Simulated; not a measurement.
# SiNH2OF2 at 4 levels of theory: results, times and hardware

SiNH2OF2 (SMILES F[Si]1(F)[NH2+]O1) has 7 atoms, and is taken here with a charge of +1 and with spin multiplicity 1. A run at the MP2/def2-TZVPP level (194 basis functions) needed 7.2 s, on 1 thread of an Intel Xeon Platinum 8259CL (Cascade Lake).

Neighbour distances include: Si–F 1.56 Å, Si–O 1.65 Å, Si–N 1.82 Å, N–O 1.52 Å. Single points, run with an electronic-structure code. Each run used 1 thread of an Intel Xeon Platinum 8259CL (Cascade Lake).

| Method | Basis | Energy (hartree) | Correlation energy (hartree) | HOMO–LUMO gap (eV) | Wall time | Notes |
| --- | --- | --- | --- | --- | --- | --- |
| PBE0 | def2-TZVPD (218 functions) | −619.86972 | – | 9.11 | 12 s | also forces |
| MP2 | def2-TZVPP (194 functions) | −619.31449 | −1.04211 | – | 7.2 s | 9 frozen orbitals |
| CCSD(T) | def2-SVP (84 functions) | −618.56449 | −0.84662 | – | 7.2 s | 9 frozen orbitals |

No ratio to PBE0/def2-TZVPD is drawn for MP2/def2-TZVPP or CCSD(T)/def2-SVP, since the runs differ in settings.

Another geometry was used too. Neighbour distances include: Si–F 1.55 Å, Si–O 1.61 Å, Si–N 1.84 Å, N–O 1.47 Å. Single point, computed with an electronic-structure code. Settings: def2-SVP (84 functions); no search from other starts. r²SCAN-D4 took 2.1 s on 1 thread of an Intel Xeon Platinum 8259CL (Cascade Lake). Result: energy −619.61174 hartree, HOMO–LUMO gap 7.21 eV.

The MP2/def2-TZVPP run was launched with `dft run input.yaml --threads 1 --pin off --max-ram 2610MiB --events-out events.jsonl --progress --plain --runs-dir runs`.

Each time is the wall time of a single run on a host shared with other jobs, which makes it rough. The program was a development build of December 2026, and later builds may differ in speed. Unless noted, its times include a search for a lower state from other starts. The results hold for the settings shown, and need not be converged.
